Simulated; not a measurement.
# Mo4Si: results and run times by method

Mo4Si has 5 atoms, and is taken here as neutral and with spin multiplicity 5, which need not be its ground state. A run at the HSE06-D4/def2-TZVP level (197 basis functions) finished in 13 s, on 4 threads of an Arm Neoverse V2, building on an earlier run.

Neighbour distances: Mo–Mo 2.27 to 3.11 Å, Mo–Si 2.44 to 2.50 Å. Single points, run with an electronic-structure code. Settings: unrestricted; no search from other starts. Each run used 4 threads of an Arm Neoverse V2.

| Method | Basis | Energy (hartree) | Wall time | Notes |
| --- | --- | --- | --- | --- |
| PBE-D4 | def2-TZVP (197 functions) | −562.30036 | 8.0 s | core potential; started from an earlier run |
| B97M-V | def2-TZVP (197 functions) | −562.17335 | 34 s | core potential; started from an earlier run |
| r²SCAN-D4 | def2-TZVP (197 functions) | −562.38841 | 19 s | core potential; started from an earlier run |
| HF | STO-3G (117 functions) | −16029.32128 | 12 s |  |
| HSE06-D4 | def2-TZVP (197 functions) | −562.07034 | 13 s | core potential; started from an earlier run |
| PBE0-D4 | def2-TZVP (197 functions) | −562.07413 | 18 s | core potential; started from an earlier run |

No ratio to PBE-D4/def2-TZVP is drawn for the higher levels, because of a start from an earlier run. ⟨S²⟩ of the unrestricted determinant reaches 12.09, against 6.00 for a pure spin state.

The HSE06-D4/def2-TZVP run was launched with `dft run in.yaml --threads 4 --pin off --events-out ev --progress --plain --max-ram 4787MiB`.

Each time is the wall time of a single run on a shared host, where other jobs can slow it. The program was a development build of December 2026, and later builds may differ in speed. The results hold for the settings shown, and need not be converged.
